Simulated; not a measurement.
# The cost of calculations on Si2H2SO

Si2H2SO (SMILES O=[SiH][SiH]=S) has 6 atoms, and is taken here as neutral and with spin multiplicity 1. A run at the r²SCAN-D4/def2-SVP level (78 basis functions) finished in 1.3 s, on 2 threads of an Intel Xeon Platinum 8488C (Sapphire Rapids). Every run below took under ten seconds.

Neighbour distances: Si–S 1.99 Å, Si–Si 2.30 Å, Si–O 1.51 Å, Si–H 1.47 to 1.48 Å. Single points, computed with an electronic-structure code. Hardware for each run: 2 threads of an Intel Xeon Platinum 8488C (Sapphire Rapids).

| Method | Basis | Energy (hartree) | Wall time | Notes |
| --- | --- | --- | --- | --- |
| r²SCAN-D4 | def2-SVP (78 functions) | −1053.10901 | 1.3 s | no search from other starts |
| HF | STO-3G (34 functions) | −1039.27078 | 0.24 s |  |

No ratio is drawn from the two times, since the runs differ in settings.

The r²SCAN-D4/def2-SVP run was launched with `dft run input.yaml --threads 2 --pin off --max-ram 4350MiB --events-out events.jsonl --progress --plain --runs-dir runs`.

Times are wall-clock times, each measured once on a host shared with other jobs, which makes it rough. The program was a development build of December 2026, and later builds may differ in speed. Unless noted, its times include a search for a lower state from other starts. Results belong to these settings; their convergence is not shown here.
